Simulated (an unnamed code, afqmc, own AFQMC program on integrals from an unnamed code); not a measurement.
# CH9N3Sn: results and run times by method

CH9N3Sn (SMILES [CH3][Sn]([NH2])([NH2])[NH2]) has 14 atoms, and is taken here as neutral and with spin multiplicity 1. A run at the CCSD(T)/def2-TZVPP level (300 basis functions) took 10 min in the unnamed code, on 4 threads of an Intel Xeon Platinum 8488C (Sapphire Rapids).

Neighbour distances: Sn–N 2.02 to 2.03 Å, Sn–C 2.13 Å, N–H 1.01 Å, C–H 1.09 Å. Single points, run with the unnamed code. Settings: core potential. Each run used 4 threads of an Intel Xeon Platinum 8488C (Sapphire Rapids).

| Method | Basis | Energy (hartree) | Correlation energy (hartree) | HOMO–LUMO gap (eV) | Dipole (D) | Wall time | Notes |
| --- | --- | --- | --- | --- | --- | --- | --- |
| BLYP-D4 | def2-TZVPP (300 functions) | −422.08242 | – | 4.28 | – | 1.9 s |  |
| revPBE-D4 | def2-TZVPP (300 functions) | −422.20844 | – | 4.44 | – | 1.9 s |  |
| B97M-V | def2-TZVPP (300 functions) | −422.17363 | – | 4.92 | – | 7.0 s |  |
| r²SCAN-D4 | def2-TZVPP (300 functions) | −422.16656 | – | 5.15 | 1.29 | 3.8 s | also forces |
| HSE06-D4 | def2-TZVPP (300 functions) | −421.95780 | – | 5.92 | – | 3.5 s |  |
| PBE0-D4 | def2-TZVPP (300 functions) | −421.97139 | – | 6.69 | – | 3.3 s |  |
| r²SCAN0-D4 | def2-TZVPP (300 functions) | −422.11185 | – | 7.20 | – | 4.2 s |  |
| PBE-QIDH | def2-TZVPP (300 functions) | −421.74505 | – | – | – | 6.5 s | 8 frozen orbitals |
| MP2 | def2-QZVPP (580 functions) | −421.37429 | −1.43920 | – | – | 28 s | 8 frozen orbitals |
| RPA@PBE | def2-TZVPP (300 functions) | −421.66990 | −1.80991 | – | – | 12 s | 8 frozen orbitals |
| CCSD(T) | def2-TZVPP (300 functions) | −421.16059 | −1.23838 | – | – | 10 min | 8 frozen orbitals |

With matching settings and hardware, PBE-QIDH/def2-TZVPP took about 3.3 times as long as BLYP-D4/def2-TZVPP, RPA@PBE/def2-TZVPP about 6.2 times and CCSD(T)/def2-TZVPP about 310 times. No ratio to BLYP-D4/def2-TZVPP is drawn for r²SCAN-D4/def2-TZVPP or MP2/def2-QZVPP, since the runs differ in settings.

Another geometry was used too. Neighbour distances: Sn–N 2.04 to 2.05 Å, Sn–C 2.15 Å, N–H 1.02 Å, C–H 1.10 Å. Single points, run with the unnamed code. Settings: core potential. Each run used one NVIDIA H100 GPU and 1 thread of an AMD EPYC 7R13 (Zen 3).

| Method | Basis | Energy (hartree) | Correlation energy (hartree) | Wall time | Notes |
| --- | --- | --- | --- | --- | --- |
| PBE | def2-TZVP (228 functions) | −421.92894 | – | 10 s | unrestricted |
| r²SCAN | def2-TZVP (228 functions) | −422.15632 | – | 9.5 s | unrestricted |
| PBE0 | def2-TZVP (228 functions) | −421.95497 | – | 13 s | unrestricted |
| B2PLYP | def2-TZVP (228 functions) | −421.73814 | – | 6.0 s | 13 frozen orbitals; unrestricted |
| CCSD(T) | def2-TZVPP (300 functions) | −420.94631 | −1.02672 | 19 s | 13 frozen orbitals |

No ratio to PBE/def2-TZVP is drawn for the higher levels, because of different settings or searches for a lower state.

The geometry is the same as just above. Single point, computed with afqmc (an in-house AFQMC program). Settings: def2-SVP (127 functions); 32 correlated electrons; integrals made beforehand; AFQMC/CISD (phaseless, with the CISD trial state; statistical error 0.35 millihartree) on one NVIDIA H100 GPU and 2 threads of an AMD EPYC 7R13 (Zen 3). Result: energy −420.48243 hartree.

The CCSD(T)/def2-TZVPP (CPU) run was launched with `dft run in.yaml --threads 4 --pin off --events-out ev --progress --plain --max-ram 11315MiB`.

Each time is the wall time of a single run on a host shared with other jobs, which makes it rough. Other jobs may have used the GPU too. The times of the unnamed code are those of a development build of December 2026. Unless noted, its times include a search for a lower state from other starts. Results belong to these settings; their convergence is not shown here.
